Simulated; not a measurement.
# The cost of calculations on RhNiZn2

The system is a crystal of composition RhNiZn2. A relaxation of cell and atoms at the r²SCAN level (4 atoms, 14×14×14 k mesh) took 92 s, on 1 thread of an Arm Neoverse V2. Every run below took under five minutes.

Starting cell: 4 atoms, space group Fm-3m, edges of 4.185 Å, angles of 60°, 12.96 Å³ per atom. Relaxations of cell and atoms, run with an electronic-structure code. Settings: a 14×14×14 k mesh; no spin polarisation.

| Method | Basis | Relaxed volume (Å³/atom) | Gap (eV) | Wall time | Hardware |
| --- | --- | --- | --- | --- | --- |
| PBE | PAW, 420 eV | 12.97 | none | 36 s | 1 thread, Arm Neoverse V1 |
| r²SCAN | PAW, 500 eV | 12.49 | none | 92 s | 1 thread, Arm Neoverse V2 |

No ratio is drawn from the two times, since the runs differ in hardware and settings.

The r²SCAN run was launched with `dft run input.yaml --threads 1 --pin off --max-ram 2560MiB --backend cpu --events-out ev --progress --plain --runs-dir out`.

Times are wall-clock times, each measured once on a host shared with other jobs, which makes it rough. The times of the program are those of a development build of December 2026. The results hold for the settings shown, and need not be converged.
